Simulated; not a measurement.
Timings for SiN2H4BrCl: LDA, CCSD(T) and more

SiN2H4BrCl (SMILES N[Si](N)(Cl)Br) has 9 atoms, and is taken here as neutral and with spin multiplicity 1. A run at the CCSD(T)/def2-TZVPP level (250 basis functions) finished in 4.0 min, on 4 threads of an Arm Neoverse V1.

Neighbour distances: Si–Br 2.23 Å, Si–Cl 2.06 Å, Si–N 1.69 Å, N–H 1.01 Å. Single points, computed with an electronic-structure code. Each run used 4 threads of an Arm Neoverse V1.

Method        Basis                       Energy (hartree)  Correlation energy (hartree)  HOMO–LUMO gap (eV)  Dipole (D)  Wall time  Notes
LDA           def2-TZVPP (250 functions)  −3428.91492       –                             5.99                –           1.4 s
revPBE-D4     def2-TZVPP (250 functions)  −3435.63704       –                             6.07                –           2.3 s
B97M-V        def2-TZVPP (250 functions)  −3435.34772       –                             6.80                –           10 s
r²SCAN-D4     def2-TZVPP (250 functions)  −3435.89437       –                             6.86                2.48        6.0 s      also forces
CAM-B3LYP-D4  def2-TZVPP (250 functions)  −3436.12807       –                             10.59               –           5.0 s
HSE06-D4      def2-TZVPP (250 functions)  −3435.31668       –                             7.58                –           4.5 s
PBE0-D4       def2-TZVPP (250 functions)  −3435.33247       –                             8.35                –           4.1 s
B2PLYP        def2-TZVPP (250 functions)  −3435.30271       –                             –                   –           6.5 s      21 frozen orbitals
MP2           def2-QZVPP (463 functions)  −3433.80616       −1.38721                      –                   –           26 s       21 frozen orbitals
RPA@PBE       def2-TZVPP (250 functions)  −3433.85903       −1.57833                      –                   –           5.5 s      21 frozen orbitals
CCSD(T)       def2-TZVPP (250 functions)  −3433.42588       −1.08395                      –                   –           4.0 min    21 frozen orbitals

At the same numerical settings on the same kind of machine, B2PLYP/def2-TZVPP took about 4.7 times as long as LDA/def2-TZVPP, RPA@PBE/def2-TZVPP about 3.9 times and CCSD(T)/def2-TZVPP about 170 times. No ratio to LDA/def2-TZVPP is drawn for r²SCAN-D4/def2-TZVPP or MP2/def2-QZVPP, since the runs differ in settings.

The CCSD(T)/def2-TZVPP run was launched with:
    dft run in.yaml --threads 4 --pin off --events-out ev --progress --plain --max-ram 10444MiB

Times are wall-clock times, each measured once on a shared host, where other jobs can slow it. The program was a development build of December 2026, and later builds may differ in speed. Unless noted, its times include a search for a lower state from other starts. The results hold for the settings shown, and need not be converged.
